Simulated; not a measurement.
# What PBEsol and r²SCAN cost for RbTlBr2

The system is a crystal of composition RbTlBr2. A relaxation of cell and atoms at the r²SCAN+rVV10 level (8 atoms, 6×6×6 k mesh) took 1.9 min, on 2 threads of an AMD EPYC 7R13 (Zen 3).

Starting cell: 8 atoms, space group I4_1/amd, edges of 8.205 Å, angles of 131.9°, 131.9° and 70.4°, 37.49 Å³ per atom. Relaxation of cell and atoms, computed with an electronic-structure code. Further output: fields on a grid. Settings: plane waves to 500 eV with PAW; a 6×6×6 k mesh; no spin polarisation. r²SCAN+rVV10 took 1.9 min on 2 threads of an AMD EPYC 7R13 (Zen 3). Result: relaxed volume 37.87 Å³/atom, gap 3.52 eV.

Starting cell: 8 atoms, space group I4_1/amd, edges of 8.464 Å, angles of 132.8°, 132.8° and 68.9°, 40.01 Å³ per atom. Relaxation of cell and atoms, run with an electronic-structure code. Settings: plane waves to 420 eV with PAW; a 4×4×4 k mesh; no spin polarisation. PBEsol took 19 s on 2 threads of an AMD EPYC 7R13 (Zen 3). Result: relaxed volume 37.49 Å³/atom, gap 3.07 eV.

The r²SCAN+rVV10 run was launched with `dft run input.yaml --threads 2 --pin off --max-ram 20275MiB --backend cpu --events-out ev --progress --plain --runs-dir out`.

Times are wall-clock times, each measured once on a host shared with other jobs, which makes it rough. The times of the program are those of a development build of December 2026. Gaps are read on the k mesh, which can miss the band edges. The results hold for the settings shown, and need not be converged.
